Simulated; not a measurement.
BSnPH4 at 2 levels of theory: results, times and hardware

BSnPH4 (SMILES [BH2][Sn][PH2]) has 7 atoms, and is taken here as neutral and with spin multiplicity 1. A run at the r²SCAN-D4/def2-SVP level (78 basis functions) finished in 3.0 s, on 1 thread of an Arm Neoverse V2.

Neighbour distances: Sn–P 2.54 Å, B–Sn 2.31 Å, P–H 1.38 to 1.39 Å, B–H 1.17 Å. Single points, computed with an electronic-structure code. Each run used 1 thread of an Arm Neoverse V2.

Method     Basis                    Energy (hartree)  HOMO–LUMO gap (eV)  Wall time  Notes
r²SCAN-D4  def2-SVP (78 functions)  −582.75557        2.17                3.0 s      no search from other starts; core potential
HF         STO-3G (45 functions)    −6326.84944       –                   0.87 s

No ratio is drawn from the two times, since the runs differ in settings.

The r²SCAN-D4/def2-SVP run was launched with:
    dft run input.yaml --threads 1 --pin off --max-ram 2610MiB --events-out events.jsonl --progress --plain --runs-dir runs

Times are wall-clock times, each measured once on a host shared with other jobs, which makes it rough. The program was a development build of December 2026, and later builds may differ in speed. Unless noted, its times include a search for a lower state from other starts. The results hold for the settings shown, and need not be converged.
